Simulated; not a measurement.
# PNH2: results and run times by method

PNH2 has 4 atoms, and is taken here with a charge of +1 and with spin multiplicity 2. A run at the CCSDT(Q)/cc-pVTZ level (92 basis functions) needed 20 s, on one NVIDIA H100 GPU and 2 threads of an AMD EPYC 7R13 (Zen 3). Every run below took under a minute.

Neighbour distances: P–N 1.57 Å, P–H 1.44 Å, N–H 1.02 Å. Single points, computed with an electronic-structure code. Settings: unrestricted.

| Method | Basis | Energy (hartree) | Correlation energy (hartree) | Wall time | Hardware | Notes |
| --- | --- | --- | --- | --- | --- | --- |
| PBE | cc-pVTZ (92 functions) | −396.72599 | – | 2.1 s | 1 × NVIDIA H100 + 2 threads, AMD EPYC 7R13 (Zen 3) |  |
| r²SCAN | cc-pVTZ (92 functions) | −396.88737 | – | 2.0 s | 1 × NVIDIA H100 + 2 threads, AMD EPYC 7R13 (Zen 3) |  |
| HF | cc-pVTZ (92 functions) | −396.02250 | – | 2.1 s | 1 thread, AMD EPYC 7R13 (Zen 3) |  |
| B3LYP | cc-pVTZ (92 functions) | −396.96392 | – | 2.5 s | 1 × NVIDIA H100 + 2 threads, AMD EPYC 7R13 (Zen 3) |  |
| PBE0 | cc-pVTZ (92 functions) | −396.74601 | – | 1.7 s | 1 × NVIDIA H100 + 2 threads, AMD EPYC 7R13 (Zen 3) |  |
| ωB97M-V | cc-pVTZ (92 functions) | −396.89772 | – | 4.5 s | 1 × NVIDIA H100 + 2 threads, AMD EPYC 7R13 (Zen 3) |  |
| B2PLYP | cc-pVTZ (92 functions) | −396.77929 | – | 13 s | 1 × NVIDIA H100 + 2 threads, AMD EPYC 7R13 (Zen 3) | 6 frozen orbitals |
| RPA@PBE | cc-pVTZ (92 functions) | −396.55097 | −0.57027 | 6.5 s | 1 × NVIDIA H100 + 2 threads, AMD EPYC 7R13 (Zen 3) | 6 frozen orbitals |
| CCSD(T) | cc-pVTZ (92 functions) | −396.38038 | −0.35786 | 9.0 s | 1 × NVIDIA H100 + 2 threads, AMD EPYC 7R13 (Zen 3) | 6 frozen orbitals |
| CCSD(T) | def2-QZVPP (187 functions) | −396.41194 | −0.37728 | 57 s | 4 threads, Intel Xeon Platinum 8488C (Sapphire Rapids) | 6 frozen orbitals |
| CCSDT(Q) | cc-pVTZ (92 functions) | −396.38511 | −0.36260 | 20 s | 1 × NVIDIA H100 + 2 threads, AMD EPYC 7R13 (Zen 3) | 6 frozen orbitals |

No ratio to PBE/cc-pVTZ is drawn for the higher levels, because of different hardware or settings or searches for a lower state. ⟨S²⟩ of the unrestricted determinant reaches 1.04, against 0.75 for a pure spin state. CCSDT(Q)/cc-pVTZ lies 4.73 millihartree below CCSD(T)/cc-pVTZ. The T1 diagnostic reaches 0.081, so coupled cluster is less dependable here than usual.

The CCSDT(Q)/cc-pVTZ run was launched with `dft run in.yaml --threads 2 --pin off --events-out ev --progress --plain --max-ram 16896MiB --backend cuda --devices 0, --max-vram 18GiB`.

Times are wall-clock times, each measured once on a host shared with other jobs, which makes it rough. Other jobs may have used the GPU too. The times of the program are those of a development build of December 2026. Unless noted, its times include a search for a lower state from other starts. The results hold for the settings shown, and need not be converged.
